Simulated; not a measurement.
# What PBE and RPA@PBE cost for Fe2S

Fe2S has 3 atoms, and is taken here as neutral and with spin multiplicity 5, which need not be its ground state. A run at the RPA@PBE/def2-TZVP level (127 basis functions) took 4.6 s, on 4 threads of an AMD EPYC 7B13 (Zen 3), building on an earlier run. Every run below took under five minutes.

Neighbour distances: Fe–Fe 2.27 Å, Fe–S 2.16 Å. Single points, computed with an electronic-structure code. Settings: unrestricted. Each one ran with 4 threads of an AMD EPYC 7B13 (Zen 3).

| Method | Basis | Energy (hartree) | Correlation energy (hartree) | Wall time | Notes |
| --- | --- | --- | --- | --- | --- |
| LDA | def2-TZVP (127 functions) | −2919.39263 | – | 2.8 s | no search from other starts; started from an earlier run |
| PBE-D4 | def2-TZVP (127 functions) | −2925.02045 | – | 6.0 s | no search from other starts; started from an earlier run |
| r²SCAN-D4 | def2-TZVP (127 functions) | −2925.56620 | – | 15 s | no search from other starts; started from an earlier run |
| HF | STO-3G (45 functions) | −2891.10388 | – | 1.4 s | no search from other starts |
| LC-ωPBE | def2-TZVP (127 functions) | −2925.07717 | – | 12 s | no search from other starts; started from an earlier run |
| PBE0-D4 | def2-TZVP (127 functions) | −2925.01382 | – | 3.6 min | started from an earlier run |
| ωB97X-V | def2-TZVP (127 functions) | −2925.21977 | – | 55 s | no search from other starts; started from an earlier run |
| B2PLYP | def2-TZVP (127 functions) | −2925.04392 | – | 74 s | 15 frozen orbitals; no search from other starts; started from an earlier run |
| RPA@PBE | def2-TZVP (127 functions) | −2923.84483 | −2.00584 | 4.6 s | 15 frozen orbitals; no search from other starts; started from an earlier run |

No ratio to PBE-D4/def2-TZVP is drawn for the higher levels, because of different settings or a start from an earlier run. ⟨S²⟩ of the unrestricted determinant reaches 10.89, against 6.00 for a pure spin state.

The RPA@PBE/def2-TZVP run was launched with `dft run in.yaml --threads 4 --pin off --events-out ev --progress --plain --max-ram 3916MiB`.

Times are wall-clock times, each measured once on a host shared with other jobs, which makes it rough. The program was a development build of December 2026, and later builds may differ in speed. Unless noted, its times include a search for a lower state from other starts. Results belong to these settings; their convergence is not shown here.
